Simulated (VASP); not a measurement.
# The cost of calculations on Na4Cl4

The system is a slab of composition Na4Cl4. A relaxation of the atoms at the r²SCAN level (8 atoms, 7×7×1 k mesh) needed 36 min in VASP, with 2 MPI ranks on an Intel Xeon 6975P-C (Granite Rapids).

Starting cell: 8 atoms, edges of 3.956, 3.956 and 22.392 Å, angles of 90°. Relaxation of the atoms, run with VASP 6.6.1. Settings: plane waves to 520 eV with PAW (Cl, Na_pv); a 7×7×1 k mesh; no spin polarisation. r²SCAN took 36 min with 2 MPI ranks on an Intel Xeon 6975P-C (Granite Rapids). Result: gap 5.94 eV.

A busy host probably lengthened the run of r²SCAN.

Another structure of this composition, at the start: 8 atoms, edges of 3.988, 3.988 and 29.397 Å, angles of 90°, 90° and 120°. Relaxation of the atoms, run with VASP 6.6.1. Settings: plane waves to 520 eV with PAW (Cl, Na_pv); a 12×12×1 k mesh; no spin polarisation. PBE took 28 min with 4 MPI ranks on an Intel Xeon Platinum 8488C (Sapphire Rapids). Result: no gap.

The r²SCAN run was launched with `mpirun -np 2 vasp_std > vasp.out`.

Times are wall-clock times, each measured once on a shared host, where other jobs can slow it. Gaps lie between the cell's highest filled and lowest empty level on the k mesh. Results belong to these settings; their convergence is not shown here.
